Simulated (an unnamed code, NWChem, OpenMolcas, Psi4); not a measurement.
The cost of calculations on C6H6

C6H6 has 12 atoms, and is taken here with a charge of +1 and with spin multiplicity 2.

Neighbour distances: C–C 1.34 to 1.47 Å, C–H 1.08 Å. Single points, computed with Psi4 1.11. Settings: def2-SVP (114 functions); unrestricted.

Method      Energy (hartree)  Correlation energy (hartree)  Wall time  Hardware                                               Notes
PBE         −231.40827        –                             49 s       1 thread, Intel Xeon 6975P-C (Granite Rapids)          also forces
SVWN5       −229.55458        –                             26 s       1 thread, Intel Xeon 6975P-C (Granite Rapids)
r²SCAN      −231.57257        –                             2.9 min    1 thread, Intel Xeon Platinum 8375C (Ice Lake)
HF          −230.21648        –                             22 s       1 thread, Intel Xeon Platinum 8488C (Sapphire Rapids)
B3LYP       −231.71991        –                             69 s       1 thread, Intel Xeon Platinum 8488C (Sapphire Rapids)
HSE06       −231.45603        –                             2.5 min    1 thread, AMD EPYC 7R43 (Zen 3)
ωB97X-V     −231.64606        –                             4.3 min    1 thread, Intel Xeon 6975P-C (Granite Rapids)
DSD-PBEP86  −231.19063        –                             95 s       1 thread, Intel Xeon Platinum 8259CL (Cascade Lake)    6 frozen orbitals; density fitting for correlation
MP2         −230.93086        −0.71438                      17 s       1 thread, Intel Xeon Platinum 8488C (Sapphire Rapids)  6 frozen orbitals
MP3         −230.97961        −0.76312                      81 s       1 thread, Intel Xeon Platinum 8259CL (Cascade Lake)    6 frozen orbitals

On like hardware and at like settings, ωB97X-V took about 9.9 times as long as SVWN5. No ratio to SVWN5 is drawn for the other higher levels, since the runs differ in hardware or settings. ⟨S²⟩ of the unrestricted determinant reaches 1.00, against 0.75 for a pure spin state.

The geometry is the same as above. Single points, run with the unnamed code. Settings: def2-SVP (114 functions); unrestricted. Each run used 1 thread of an Arm Neoverse V2.

Method   Energy (hartree)  Correlation energy (hartree)  Notes
PBE      −231.40827        –
r²SCAN   −231.57255        –
HF       −230.21648        –
PBE0     −231.43601        –
MP2      −230.93086        −0.71438                      6 frozen orbitals
CCSD(T)  −231.02784        −0.81136                      6 frozen orbitals

No ratio to PBE is drawn for the higher levels, because of different settings or searches for a lower state. ⟨S²⟩ of the unrestricted determinant reaches 1.00, against 0.75 for a pure spin state. MP2 gives 88 % of the correlation energy of CCSD(T).

The geometry is the same as above. Single points, computed with NWChem 7.3.0. Settings: def2-SVP (114 functions); unrestricted.

Method  Energy (hartree)  Correlation energy (hartree)  Notes
revPBE  −231.65865        –
r²SCAN  −231.57252        –
HF      −230.21648        –
PBE0    −231.43601        –
B2PLYP  −231.45374        –                             6 frozen orbitals
MP2     −230.93086        −0.71438                      6 frozen orbitals

⟨S²⟩ of the unrestricted determinant reaches 1.00, against 0.75 for a pure spin state.

The geometry is the same as above. Single points, run with OpenMolcas 26.06. Settings: def2-SVP (114 functions); unrestricted. Each run used 1 thread of an Arm Neoverse V1.

Method  Energy (hartree)
PBE     −231.40827
r²SCAN  −231.57254
HF      −230.21648
B3LYP   −231.71991

⟨S²⟩ of the unrestricted determinant reaches 1.00, against 0.75 for a pure spin state.

The CCSD(T) run was launched with:
    dft run run.yaml --threads 1 --pin off --max-ram 3480MiB --events-out events.jsonl --progress --plain --runs-dir runs

Times are wall-clock times, each measured once on a shared host, where other jobs can slow it. Results belong to these settings; their convergence is not shown here.
